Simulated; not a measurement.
# AlBSiH5 at 2 levels of theory: results, times and hardware

AlBSiH5 has 8 atoms, and is taken here as neutral and with spin multiplicity 2. A geometry optimisation at the PBE0-D4/def2-TZVP level (135 basis functions) took 1.8 min, on 2 threads of an Arm Neoverse V2.

Neighbour distances at the start include: Al–Si 2.65 Å, B–Si 1.91 Å, Al–B 2.18 Å, Si–H 1.51 to 1.57 Å. Geometry optimisation, run with an electronic-structure code. Settings: def2-TZVP (135 functions); unrestricted. PBE0-D4 took 1.8 min on 2 threads of an Arm Neoverse V2. Result: energy −559.42411 hartree, dipole 1.51 D.

Neighbour distances at the start include: Al–Si 2.51 Å, B–Si 1.90 Å, Al–B 2.34 Å, Si–H 1.49 Å. Geometry optimisation, run with an electronic-structure code. Settings: def2-SVP (75 functions); unrestricted. PBE-D4 took 52 s on 2 threads of an Arm Neoverse V2. Result: energy −559.14743 hartree, dipole 1.46 D.

The PBE0-D4/def2-TZVP run was launched with `dft run in.yaml --threads 2 --pin off --events-out ev --progress --plain --max-ram 4352MiB`.

Each time is the wall time of a single run on a host shared with other jobs, which makes it rough. The program was a development build of December 2026, and later builds may differ in speed. Unless noted, its times include a search for a lower state from other starts. Results belong to these settings; their convergence is not shown here.
